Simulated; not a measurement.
# The cost of calculations on BSiH2ClF

BSiH2ClF has 6 atoms, and is taken here with a charge of +1 and with spin multiplicity 1. A run at the CCSD(T)/def2-TZVPP level (174 basis functions) took 55 s, on 2 threads of an Arm Neoverse N1. Every run below took under a minute.

Neighbour distances include: Si–Cl 2.25 Å, B–Cl 1.88 Å, B–Si 2.02 Å, B–F 1.67 Å. Single points, run with an electronic-structure code. Settings: def2-TZVPP (174 functions). Hardware for each run: 2 threads of an Arm Neoverse N1.

| Method | Energy (hartree) | Correlation energy (hartree) | HOMO–LUMO gap (eV) | Wall time | Notes |
| --- | --- | --- | --- | --- | --- |
| PBE-D4 | −874.87210 | – | – | 2.9 s |  |
| r²SCAN-D4 | −875.21695 | – | – | 7.0 s |  |
| B3LYP-D4 | −875.38170 | – | – | 4.2 s |  |
| PBE0-D4 | −874.93581 | – | 3.90 | 4.2 s |  |
| ωB97M-V | −875.26346 | – | – | 14 s |  |
| CCSD(T) | −874.18500 | −0.70298 | – | 55 s | 12 frozen orbitals |

At the same numerical settings on the same kind of machine, r²SCAN-D4 took about 2.4 times as long as PBE-D4, ωB97M-V about 4.8 times and CCSD(T) about 19 times.

The CCSD(T) run was launched with `dft run in.yaml --threads 2 --pin off --events-out ev --progress --plain --max-ram 4352MiB`.

Each time is the wall time of a single run on a shared host, where other jobs can slow it. The program was a development build of December 2026, and later builds may differ in speed. Unless noted, its times include a search for a lower state from other starts. Results belong to these settings; their convergence is not shown here.
